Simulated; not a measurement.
CHNSi at 12 levels of theory: results, times and hardware

CHNSi has 4 atoms, and is taken here with a charge of +1 and with spin multiplicity 4, which need not be its ground state. A run at the CCSD(T)/def2-QZVPP level (214 basis functions) finished in 79 s, on 4 threads of an Arm Neoverse V1. Every run below took under five minutes.

Neighbour distances: Si–N 2.10 Å, Si–C 1.95 Å, C–N 1.24 Å, N–H 1.01 Å. Single points, run with an electronic-structure code. Settings: unrestricted.

Method     Basis                       Energy (hartree)  Correlation energy (hartree)  Wall time  Hardware                                            Notes
LDA        cc-pVDZ (51 functions)      −380.45419        –                             1.8 s      1 thread, Intel Xeon at 2.5 GHz
PBE        cc-pVDZ (51 functions)      −382.16919        –                             3.0 s      1 thread, Intel Xeon at 2.5 GHz
r²SCAN     cc-pVDZ (51 functions)      −382.34889        –                             6.5 s      1 thread, Intel Xeon at 2.5 GHz                     also forces
HF         cc-pVDZ (51 functions)      −381.36374        –                             10 s       1 thread, Intel Xeon at 2.5 GHz
B3LYP      cc-pVDZ (51 functions)      −382.43405        –                             4.1 s      1 thread, Intel Xeon at 2.5 GHz
CAM-B3LYP  cc-pVDZ (51 functions)      −382.36832        –                             6.5 s      1 thread, Intel Xeon at 2.5 GHz
PBE0       cc-pVDZ (51 functions)      −382.19061        –                             4.8 s      1 thread, Intel Xeon at 2.5 GHz                     also forces
B2PLYP     cc-pVDZ (51 functions)      −382.20630        –                             13 s       1 thread, Intel Xeon at 2.5 GHz                     7 frozen orbitals
MP2        cc-pVDZ (51 functions)      −381.67551        −0.31177                      7.5 s      1 thread, Intel Xeon at 2.5 GHz                     7 frozen orbitals
RPA@PBE    cc-pVDZ (51 functions)      −381.86110        −0.53422                      5.5 s      1 thread, Intel Xeon at 2.5 GHz                     7 frozen orbitals
CCSD(T)    cc-pVDZ (51 functions)      −381.71605        −0.35231                      43 s       1 thread, Intel Xeon at 2.5 GHz                     7 frozen orbitals; also forces
CCSD(T)    def2-TZVPP (118 functions)  −381.81868        −0.42002                      20 s       1 × NVIDIA H100 + 2 threads, AMD EPYC 7R13 (Zen 3)  7 frozen orbitals
CCSD(T)    def2-QZVPP (214 functions)  −381.85401        −0.44312                      79 s       4 threads, Arm Neoverse V1                          7 frozen orbitals
CCSDT(Q)   cc-pVDZ (51 functions)      −381.71935        −0.35560                      2.6 min    1 thread, Intel Xeon at 2.5 GHz                     7 frozen orbitals

No ratio to PBE/cc-pVDZ is drawn for the higher levels, because of different hardware or settings or searches for a lower state. CCSDT(Q)/cc-pVDZ lies 3.30 millihartree below CCSD(T)/cc-pVDZ. A busy host probably lengthened the run of HF/cc-pVDZ.

The CCSD(T)/def2-QZVPP run was launched with:
    dft run in.yaml --threads 4 --pin off --events-out ev --progress --plain --max-ram 9574MiB

Times are wall-clock times, each measured once on a host shared with other jobs, which makes it rough. Other jobs may have used the GPU too. The program was a development build of December 2026, and later builds may differ in speed. Unless noted, its times include a search for a lower state from other starts. The results hold for the settings shown, and need not be converged.
